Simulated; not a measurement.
# C7H5F3O2OsP at 6 levels of theory: results, times and hardware

C7H5F3O2OsP has 19 atoms, and is taken here with a charge of +1 and with spin multiplicity 3, which need not be its ground state. A run at the MP2/def2-SVP level (243 basis functions) needed 29 s, on 6 threads of an Intel Xeon at 2.5 GHz, building on an earlier run. Every run below took under a minute.

Neighbour distances include: Os–P 2.70 Å, Os–C 1.92 to 2.35 Å, P–F 1.60 to 1.61 Å, C–O 1.15 Å. Single points, computed with an electronic-structure code. Settings: def2-SVP (243 functions); unrestricted; no search from other starts; core potential; started from an earlier run. Each one ran with 6 threads of an Intel Xeon at 2.5 GHz.

| Method | Energy (hartree) | Correlation energy (hartree) | Wall time | Notes |
| --- | --- | --- | --- | --- |
| PBE-D4 | −1150.16180 | – | 14 s |  |
| r²SCAN-D4 | −1150.67501 | – | 33 s |  |
| B3LYP-D4 | −1151.05377 | – | 23 s |  |
| PBE0-D4 | −1150.11353 | – | 24 s |  |
| r²SCAN0-D4 | −1150.48504 | – | 43 s |  |
| MP2 | −1148.16853 | −2.37977 | 29 s | 17 frozen orbitals |

No ratio to PBE-D4 is drawn for the higher levels, because of a start from an earlier run.

The MP2 run was launched with `dft run in.yaml --threads 6 --pin off --events-out ev --progress --plain --max-ram 7833MiB`.

Times are wall-clock times, each measured once on a shared host, where other jobs can slow it. The times of the program are those of a development build of December 2026. The results hold for the settings shown, and need not be converged.
